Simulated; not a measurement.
# How long does CCSD(T) take for C6H5NO?

C6H5NO (SMILES N#CC1=C(O)CC=C1) has 13 atoms, and is taken here as neutral and with spin multiplicity 1. A run at the CCSD(T)/def2-SVP level (137 basis functions) finished in 41 s, on 2 threads of an Intel Xeon at 2.7 GHz.

Neighbour distances include: C–O 1.33 Å, C–N 1.17 Å, C–C 1.35 to 1.50 Å, O–H 0.97 Å. Single points, run with an electronic-structure code. Each run used 2 threads of an Intel Xeon at 2.7 GHz.

| Method | Basis | Energy (hartree) | Correlation energy (hartree) | Wall time | Notes |
| --- | --- | --- | --- | --- | --- |
| MP2 | def2-TZVPP (318 functions) | −360.88591 | −1.36089 | 16 s | 8 frozen orbitals |
| CCSD(T) | def2-SVP (137 functions) | −360.31561 | −1.20004 | 41 s | 8 frozen orbitals |

No cost ratio is given, since the runs differ in settings.

Another geometry was used too. Neighbour distances include: C–O 1.34 Å, C–N 1.15 Å, C–C 1.34 to 1.50 Å, O–H 0.97 Å. Single point, computed with an electronic-structure code. Settings: def2-SVP (137 functions); no search from other starts. r²SCAN-D4 took 2.6 s on 2 threads of an Intel Xeon at 2.7 GHz. Result: energy −361.10483 hartree, HOMO–LUMO gap 3.64 eV.

The CCSD(T)/def2-SVP run was launched with `dft run input.yaml --threads 2 --pin off --max-ram 5220MiB --events-out events.jsonl --progress --plain --runs-dir runs`.

Times are wall-clock times, each measured once on a shared host, where other jobs can slow it. The times of the program are those of a development build of December 2026. Unless noted, its times include a search for a lower state from other starts. The results hold for the settings shown, and need not be converged.
